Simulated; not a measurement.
# C5H9BSi at 2 levels of theory: results, times and hardware

C5H9BSi (SMILES CC1=CB([SiH3])C=C1) has 16 atoms, and is taken here as neutral and with spin multiplicity 1. A run at the r²SCAN-D4/def2-SVP level (147 basis functions) finished in 5.1 s, on 2 threads of an Arm Neoverse V1. Every run below took under ten seconds.

Neighbour distances include: B–Si 1.96 Å, C–C 1.34 to 1.49 Å, B–C 1.56 to 1.58 Å, Si–H 1.47 Å. Single points, run with an electronic-structure code. Hardware for each run: 2 threads of an Arm Neoverse V1.

| Method | Basis | Energy (hartree) | HOMO–LUMO gap (eV) | Wall time | Notes |
| --- | --- | --- | --- | --- | --- |
| r²SCAN-D4 | def2-SVP (147 functions) | −509.80281 | 1.91 | 5.1 s | no search from other starts |
| HF | STO-3G (48 functions) | −502.17857 | – | 0.34 s |  |

No ratio is drawn from the two times, since the runs differ in settings.

The r²SCAN-D4/def2-SVP run was launched with `dft run input.yaml --threads 2 --pin off --max-ram 5220MiB --events-out events.jsonl --progress --plain --runs-dir runs`.

Times are wall-clock times, each measured once on a host shared with other jobs, which makes it rough. The times of the program are those of a development build of December 2026. Unless noted, its times include a search for a lower state from other starts. The results hold for the settings shown, and need not be converged.
